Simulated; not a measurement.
How long does CCSD(T) take for CH4BLiSi?

CH4BLiSi has 8 atoms, and is taken here as neutral and with spin multiplicity 1. A run at the CCSD(T)/def2-TZVPP level (179 basis functions) took 34 s, on 2 threads of an Arm Neoverse V1. Every run below took under a minute.

Neighbour distances include: B–Si 1.94 Å, Li–Si 2.78 Å, B–C 1.34 Å, Li–C 2.11 Å. No bond of normal length joins CH2BLiSi and H2, which come within 2.02 Å. Single points, computed with an electronic-structure code. Settings: def2-TZVPP (179 functions). Hardware for each run: 2 threads of an Arm Neoverse V1.

Method     Energy (hartree)  Correlation energy (hartree)  HOMO–LUMO gap (eV)  Wall time  Notes
PBE-D4     −362.01886        –                             –                   2.2 s
r²SCAN-D4  −362.20645        –                             –                   4.2 s
B3LYP-D4   −362.33266        –                             –                   2.9 s
PBE0-D4    −362.05238        –                             3.49                2.9 s
ωB97M-V    −362.21283        –                             –                   9.5 s
CCSD(T)    −361.66161        −0.50776                      –                   34 s       7 frozen orbitals

With matching settings and hardware, r²SCAN-D4 took about 1.9 times as long as PBE-D4, ωB97M-V about 4.4 times and CCSD(T) about 16 times.

The CCSD(T) run was launched with:
    dft run in.yaml --threads 2 --pin off --events-out ev --progress --plain --max-ram 4352MiB

Each time is the wall time of a single run on a shared host, where other jobs can slow it. The times of the program are those of a development build of December 2026. Unless noted, its times include a search for a lower state from other starts. The results hold for the settings shown, and need not be converged.
